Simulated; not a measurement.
# How long does r²SCAN take for C2H5GeNa?

C2H5GeNa has 9 atoms, and is taken here as neutral and with spin multiplicity 1. A run at the r²SCAN-D4/def2-SVP level (100 basis functions) finished in 3.6 s, on 2 threads of an Intel Xeon at 2.5 GHz (Skylake/Cascade Lake). Every run below took under ten seconds.

Neighbour distances include: Na–Ge 2.74 Å, Ge–C 2.02 Å, Na–C 2.99 Å, C–C 1.32 Å. Single points, computed with an electronic-structure code. Hardware for each run: 2 threads of an Intel Xeon at 2.5 GHz (Skylake/Cascade Lake).

| Method | Basis | Energy (hartree) | Wall time | Notes |
| --- | --- | --- | --- | --- |
| r²SCAN-D4 | def2-SVP (100 functions) | −2317.98668 | 3.6 s | no search from other starts |
| HF | STO-3G (42 functions) | −2289.18683 | 0.60 s |  |

No cost ratio is given, since the runs differ in settings.

The r²SCAN-D4/def2-SVP run was launched with `dft run input.yaml --threads 2 --pin off --max-ram 4350MiB --events-out events.jsonl --progress --plain --runs-dir runs`.

Times are wall-clock times, each measured once on a shared host, where other jobs can slow it. The program was a development build of December 2026, and later builds may differ in speed. Unless noted, its times include a search for a lower state from other starts. The results hold for the settings shown, and need not be converged.
